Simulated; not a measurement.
# Timings for Mg5Zn: PBE, CCSD(T) and more

Mg5Zn has 6 atoms, and is taken here with a charge of −1 and with spin multiplicity 2. A run at the CCSD(T)/def2-SVPD level (139 basis functions) finished in 2.6 min, on 4 threads of an Intel Xeon Platinum 8581C (Emerald Rapids), building on an earlier run. Every run below took under five minutes.

Neighbour distances: Mg–Zn 2.81 to 2.83 Å, Mg–Mg 3.11 to 3.14 Å. Single points, computed with an electronic-structure code. Settings: unrestricted; no search from other starts; started from an earlier run. Each run used 4 threads of an Intel Xeon Platinum 8581C (Emerald Rapids).

| Method | Basis | Energy (hartree) | Correlation energy (hartree) | Wall time | Notes |
| --- | --- | --- | --- | --- | --- |
| PBE | def2-TZVPD (226 functions) | −2778.97790 | – | 6.5 s | also forces |
| revPBE | def2-TZVPD (226 functions) | −2779.51337 | – | 5.5 s |  |
| B97M-V | def2-TZVPD (226 functions) | −2779.25578 | – | 17 s |  |
| r²SCAN | def2-TZVPD (226 functions) | −2779.68870 | – | 30 s |  |
| PBE0 | def2-TZVPD (226 functions) | −2779.07078 | – | 14 s |  |
| ωB97X-V | def2-TZVPD (226 functions) | −2779.43665 | – | 29 s |  |
| MP2 | def2-TZVPD (226 functions) | −2777.24063 | −1.40883 | 15 s | 14 frozen orbitals |
| CCSD(T) | def2-SVPD (139 functions) | −2775.81143 | −0.57544 | 2.6 min | 14 frozen orbitals |

No ratio to PBE/def2-TZVPD is drawn for the higher levels, since the runs differ in settings. ⟨S²⟩ of the unrestricted determinant reaches 2.09, against 0.75 for a pure spin state. The T1 diagnostic reaches 0.055, so coupled cluster is less dependable here than usual.

The CCSD(T)/def2-SVPD run was launched with `dft run in.yaml --threads 4 --pin off --events-out ev --progress --plain --max-ram 4787MiB`.

Each time is the wall time of a single run on a shared host, where other jobs can slow it. The program was a development build of December 2026, and later builds may differ in speed. The results hold for the settings shown, and need not be converged.
